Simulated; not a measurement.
# What PBE and PBE0 cost for C7H7Cl3HfO2

C7H7Cl3HfO2 has 20 atoms, and is taken here with a charge of +1 and with spin multiplicity 2. A run at the PBE0-D4/def2-TZVP level (472 basis functions) finished in 18 s, on one NVIDIA H100 GPU and 2 threads of an AMD EPYC 7R13 (Zen 3). Every run below took under a minute.

Neighbour distances include: Hf–Cl 2.36 to 2.37 Å, Hf–C 2.51 to 2.53 Å, C–O 1.22 to 1.43 Å, C–C 1.42 to 1.49 Å. Single points, run with an electronic-structure code. Settings: def2-TZVP (472 functions); unrestricted; no search from other starts; density fitting; core potential. Hardware for each run: one NVIDIA H100 GPU and 2 threads of an AMD EPYC 7R13 (Zen 3).

| Method | Energy (hartree) | Wall time | Notes |
| --- | --- | --- | --- |
| PBE-D4 | −1849.17091 | 20 s | started from an earlier run |
| PBE0-D4 | −1849.24902 | 18 s |  |
| ωB97X-V | −1849.81829 | 21 s | started from an earlier run |

No ratio to PBE-D4 is drawn for PBE0-D4 or ωB97X-V, because of different settings or a start from an earlier run.

The PBE0-D4 run was launched with `dft run in.yaml --threads 2 --pin off --events-out ev --progress --plain --max-ram 32768MiB --backend cuda --devices 0, --max-vram 18GiB`.

Times are wall-clock times, each measured once on a host shared with other jobs, which makes it rough. Other jobs may have used the GPU too. The program was a development build of December 2026, and later builds may differ in speed. The results hold for the settings shown, and need not be converged.
